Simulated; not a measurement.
# Timings for Si3NH6: r²SCAN and PBE0

Si3NH6 (SMILES [Si]=[N+]([SiH3])[SiH3]) has 10 atoms, and is taken here with a charge of +1 and with spin multiplicity 3, which need not be its ground state. A run at the PBE0/def2-TZVPD level (220 basis functions) needed 19 s, on 1 thread of an Intel Xeon 6975P-C (Granite Rapids).

Neighbour distances: Si–N 1.65 to 1.84 Å, Si–H 1.47 to 1.48 Å. Single point, computed with an electronic-structure code. Settings: def2-TZVPD (220 functions); unrestricted. PBE0 took 19 s on 1 thread of an Intel Xeon 6975P-C (Granite Rapids). Result: energy −926.07720 hartree.

Another geometry was used too. Neighbour distances: Si–N 1.65 to 1.83 Å, Si–H 1.46 Å. Single point, run with an electronic-structure code. Settings: def2-SVP (98 functions); unrestricted; no search from other starts. r²SCAN-D4 took 3.6 s on 1 thread of an Intel Xeon 6975P-C (Granite Rapids). Result: energy −926.03292 hartree.

The PBE0/def2-TZVPD run was launched with `dft run input.yaml --threads 1 --pin off --max-ram 2610MiB --events-out events.jsonl --progress --plain --runs-dir runs`.

Each time is the wall time of a single run on a host shared with other jobs, which makes it rough. The times of the program are those of a development build of December 2026. Unless noted, its times include a search for a lower state from other starts. The results hold for the settings shown, and need not be converged.
